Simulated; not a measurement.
# CH4InN at 3 levels of theory: results, times and hardware

CH4InN has 7 atoms, and is taken here as neutral and with spin multiplicity 1. A run at the CCSD(T)/def2-TZVP level (136 basis functions) finished in 38 s, on 1 thread of an Arm Neoverse V2. Every run below took under a minute.

Neighbour distances include: In–N 2.54 Å, In–C 2.29 Å, C–N 1.48 Å, N–H 1.02 Å. Single points, run with an electronic-structure code. Settings: core potential. Hardware for each run: 1 thread of an Arm Neoverse V2.

| Method | Basis | Energy (hartree) | Correlation energy (hartree) | HOMO–LUMO gap (eV) | Dipole (D) | Wall time | Notes |
| --- | --- | --- | --- | --- | --- | --- | --- |
| PBE0 | def2-TZVPD (166 functions) | −285.30346 | – | 3.72 | 1.41 | 6.9 s | also forces |
| CCSD(T) | def2-TZVP (136 functions) | −284.56018 | −0.69545 | – | – | 38 s | 6 frozen orbitals |

No ratio is drawn from the two times, since the runs differ in settings.

Another geometry was used too. Neighbour distances include: In–N 2.46 Å, In–C 2.31 Å, C–N 1.52 Å, N–H 1.02 Å. Single point, run with an electronic-structure code. Settings: def2-SVP (74 functions); no search from other starts; core potential. r²SCAN-D4 took 2.2 s on 1 thread of an Arm Neoverse V2. Result: energy −285.30937 hartree.

The CCSD(T)/def2-TZVP run was launched with `dft run input.yaml --threads 1 --pin off --max-ram 2610MiB --events-out events.jsonl --progress --plain --runs-dir runs`.

Times are wall-clock times, each measured once on a shared host, where other jobs can slow it. The times of the program are those of a development build of December 2026. Unless noted, its times include a search for a lower state from other starts. Results belong to these settings; their convergence is not shown here.
